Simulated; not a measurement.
# C3H10BGeN at 2 levels of theory: results, times and hardware

C3H10BGeN (SMILES [GeH3][BH]NC1CC1) has 16 atoms, and is taken here as neutral and with spin multiplicity 1. A run at the r²SCAN-D4/def2-SVP level (152 basis functions) finished in 2.0 s, on 4 threads of an Arm Neoverse V1. Every run below took under ten seconds.

Neighbour distances include: B–Ge 2.01 Å, C–N 1.42 Å, C–C 1.50 Å, B–N 1.38 Å. Single points, computed with an electronic-structure code. Each one ran with 4 threads of an Arm Neoverse V1.

| Method | Basis | Energy (hartree) | Wall time | Notes |
| --- | --- | --- | --- | --- |
| r²SCAN-D4 | def2-SVP (152 functions) | −2276.39086 | 2.0 s | no search from other starts |
| HF | STO-3G (53 functions) | −2247.93046 | 0.24 s |  |

No ratio is drawn from the two times, since the runs differ in settings.

The r²SCAN-D4/def2-SVP run was launched with `dft run input.yaml --threads 4 --pin off --max-ram 7830MiB --events-out events.jsonl --progress --plain --runs-dir runs`.

Times are wall-clock times, each measured once on a host shared with other jobs, which makes it rough. The program was a development build of December 2026, and later builds may differ in speed. Unless noted, its times include a search for a lower state from other starts. The results hold for the settings shown, and need not be converged.
